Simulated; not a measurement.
# CH2KN: results and run times by method

CH2KN (SMILES C#[N+][KH-]) has 5 atoms, and is taken here as neutral and with spin multiplicity 1. A run at the r²SCAN-D4/def2-SVP level (62 basis functions) finished in 3.6 s, on 1 thread of an Intel Xeon at 2.5 GHz (Skylake/Cascade Lake).

Neighbour distances: K–N 2.73 Å, C–N 1.14 Å, K–H 1.80 Å, C–H 1.06 Å. Single points, run with an electronic-structure code. Each one ran with 1 thread of an Intel Xeon at 2.5 GHz (Skylake/Cascade Lake).

| Method | Basis | Energy (hartree) | Wall time | Notes |
| --- | --- | --- | --- | --- |
| r²SCAN-D4 | def2-SVP (62 functions) | −693.63234 | 3.6 s | no search from other starts |
| HF | STO-3G (25 functions) | −685.24670 | 0.71 s |  |

No ratio is drawn from the two times, since the runs differ in settings.

The r²SCAN-D4/def2-SVP run was launched with `dft run input.yaml --threads 1 --pin off --max-ram 2610MiB --events-out events.jsonl --progress --plain --runs-dir runs`.

Each time is the wall time of a single run on a shared host, where other jobs can slow it. The times of the program are those of a development build of December 2026. Unless noted, its times include a search for a lower state from other starts. The results hold for the settings shown, and need not be converged.
